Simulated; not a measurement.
# How long does PBE0 take for C17H40Si17?

C17H40Si17 has 74 atoms, and is taken here with a charge of −1 and with spin multiplicity 2. A run at the PBE0-D4/def2-SVP level (744 basis functions) took 25 s, on one NVIDIA H100 GPU and 4 threads of an AMD EPYC 7R13 (Zen 3). Every run below took under a minute.

Neighbour distances: Si–C 1.89 to 1.91 Å, Si–H 1.51 Å, C–H 1.11 Å. Single points, computed with an electronic-structure code. Settings: def2-SVP (744 functions); unrestricted; no search from other starts; density fitting. Each run used one NVIDIA H100 GPU and 4 threads of an AMD EPYC 7R13 (Zen 3).
- PBE-D4 (started from an earlier run): 14 s; energy −5588.49738 hartree
- CAM-B3LYP-D4 (started from an earlier run): 34 s; energy −5591.54850 hartree
- PBE0-D4: 25 s; energy −5589.12998 hartree

No ratio to PBE-D4 is drawn for CAM-B3LYP-D4 or PBE0-D4, because of different settings or a start from an earlier run. The highest filled level lies above zero in at least one run, where the extra charge is then held only by the finite basis.

The PBE0-D4 run was launched with `dft run in.yaml --threads 4 --pin off --events-out ev --progress --plain --max-ram 46080MiB --backend cuda --devices 0, --max-vram 37GiB`.

Each time is the wall time of a single run on a shared host, where other jobs can slow it. Other jobs may have used the GPU too. The program was a development build of December 2026, and later builds may differ in speed. The results hold for the settings shown, and need not be converged.
